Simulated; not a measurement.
# How long does PBE0 take for C2H5Cl3Si?

C2H5Cl3Si has 11 atoms, and is taken here with a charge of −1 and with spin multiplicity 2. A run at the PBE0/def2-SVPD level (185 basis functions) finished in 9.6 s, on 2 threads of an Arm Neoverse V2.

Neighbour distances: Si–Cl 2.05 to 2.06 Å, Si–C 1.86 Å, C–C 1.53 Å, C–H 1.10 Å. Single point, run with an electronic-structure code. Settings: def2-SVPD (185 functions); unrestricted; no search from other starts. PBE0 took 9.6 s on 2 threads of an Arm Neoverse V2. Result: energy −1748.22943 hartree.

Another geometry was used too. Neighbour distances: Si–Cl 2.04 Å, Si–C 1.85 Å, C–C 1.53 Å, C–H 1.09 to 1.10 Å. Single point with forces, run with an electronic-structure code. Settings: def2-TZVPP (300 functions); unrestricted. BHLYP-D3(BJ) took 90 s on 4 threads of an Arm Neoverse V1. Result: energy −1749.46376 hartree.

The PBE0/def2-SVPD run was launched with `dft run input.yaml --threads 2 --pin off --max-ram 5220MiB --events-out events.jsonl --progress --plain --runs-dir runs`.

Times are wall-clock times, each measured once on a shared host, where other jobs can slow it. The times of the program are those of a development build of December 2026. Unless noted, its times include a search for a lower state from other starts. The results hold for the settings shown, and need not be converged.
